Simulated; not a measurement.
# Timings for SnSi2H4Cl: MP2 and CCSD(T)

SnSi2H4Cl (SMILES [SiH2][SiH2][Sn][Cl]) has 8 atoms, and is taken here as neutral and with spin multiplicity 2. A run at the CCSD(T)/def2-SVP level (100 basis functions) needed 34 s, on 2 threads of an Arm Neoverse V2. Every run below took under a minute.

Neighbour distances: Sn–Cl 2.44 Å, Sn–Si 2.70 Å, Si–Si 2.30 Å, Si–H 1.49 to 1.50 Å. Single points, run with an electronic-structure code. Settings: unrestricted; core potential. Each one ran with 2 threads of an Arm Neoverse V2.
- MP2 (def2-TZVPP, 232 functions; 19 frozen orbitals): 19 s; energy −1253.81359 hartree, correlation energy −0.72503 hartree
- CCSD(T) (def2-SVP, 100 functions; 19 frozen orbitals): 34 s; energy −1253.20248 hartree, correlation energy −0.48398 hartree

No ratio is drawn from the two times, since the runs differ in settings. ⟨S²⟩ of the unrestricted determinant reaches 0.92, against 0.75 for a pure spin state.

The CCSD(T)/def2-SVP run was launched with `dft run input.yaml --threads 2 --pin off --max-ram 4350MiB --events-out events.jsonl --progress --plain --runs-dir runs`.

Times are wall-clock times, each measured once on a host shared with other jobs, which makes it rough. The program was a development build of December 2026, and later builds may differ in speed. Unless noted, its times include a search for a lower state from other starts. Results belong to these settings; their convergence is not shown here.
